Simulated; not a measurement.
# Timings for CH7GaSn: r²SCAN, CCSD(T) and more

CH7GaSn has 10 atoms, and is taken here as neutral and with spin multiplicity 1. A run at the CCSD(T)/def2-SVP level (107 basis functions) finished in 14 s, on 2 threads of an Arm Neoverse V2. Every run below took under a minute.

Neighbour distances include: Ga–Sn 2.89 Å, Sn–C 2.53 Å, Ga–C 2.18 Å, Sn–H 1.79 to 1.95 Å. Single points, run with an electronic-structure code. Settings: core potential. Each run used 2 threads of an Arm Neoverse V2.
- MP2 (def2-TZVPP, 227 functions; 14 frozen orbitals): 6.9 s; energy −2179.27680 hartree, correlation energy −0.76763 hartree
- CCSD(T) (def2-SVP, 107 functions; 14 frozen orbitals): 14 s; energy −2178.75528 hartree, correlation energy −0.54938 hartree

No ratio is drawn from the two times, since the runs differ in settings.

Another geometry was used too. Neighbour distances include: Ga–Sn 2.77 Å, Sn–C 2.47 Å, Ga–C 2.26 Å, Sn–H 1.78 to 2.11 Å. Single point, run with an electronic-structure code. Settings: def2-SVP (107 functions); no search from other starts; core potential. r²SCAN-D4 took 2.4 s on 2 threads of an Arm Neoverse V2. Result: energy −2181.18916 hartree, HOMO–LUMO gap 4.13 eV.

The CCSD(T)/def2-SVP run was launched with `dft run input.yaml --threads 2 --pin off --max-ram 4350MiB --events-out events.jsonl --progress --plain --runs-dir runs`.

Each time is the wall time of a single run on a shared host, where other jobs can slow it. The times of the program are those of a development build of December 2026. Unless noted, its times include a search for a lower state from other starts. The results hold for the settings shown, and need not be converged.
